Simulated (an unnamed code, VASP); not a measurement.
# Cd5ZnSe6 at 3 levels of theory: results, times and hardware

The system is an interface cell of composition Cd5ZnSe6. A run at the HSE06 level (12 atoms, 4×4×1 k mesh) finished in 2.2 min in the unnamed code, on 7 threads of an Arm Neoverse V2.

Cell: 12 atoms, edges of 4.299, 4.299 and 17.731 Å, angles of 90°. Single points with forces, populations and analysis of states, run with the unnamed code. Settings: a 4×4×1 k mesh; no spin polarisation. Each run used 7 threads of an Arm Neoverse V2.
- r²SCAN (plane waves to 500 eV with PAW): 13 s; gap 1.14 eV, largest force 0.051 eV/Å
- HSE06 (plane waves to 420 eV with PAW): 2.2 min; gap 1.62 eV, largest force 0.034 eV/Å

No cost ratio is given, since the runs differ in settings.

The cell is the same as above. Single points with forces and stress, run with VASP 6.6.1. Settings: no spin polarisation. Each one ran with 1 MPI rank on an AMD EPYC (Zen 5).
- PBEsol (plane waves to 400 eV with PAW (Cd, Se, Zn); 6×6×1 mesh): gap 0.53 eV, largest force 0.022 eV/Å
- r²SCAN (plane waves to 440 eV with PAW (Cd, Se, Zn); 4×4×1 mesh): gap 1.14 eV, largest force 0.071 eV/Å

r²SCAN includes a first step with PBE.

Each step of the r²SCAN (VASP) run was launched with `mpirun -np 1 vasp_std > vasp.out`.

Each time is the wall time of a single run on a shared host, where other jobs can slow it. The unnamed code was a development build of December 2026, and later builds may differ in speed. Gaps lie between the cell's highest filled and lowest empty level on the k mesh. The results hold for the settings shown, and need not be converged.
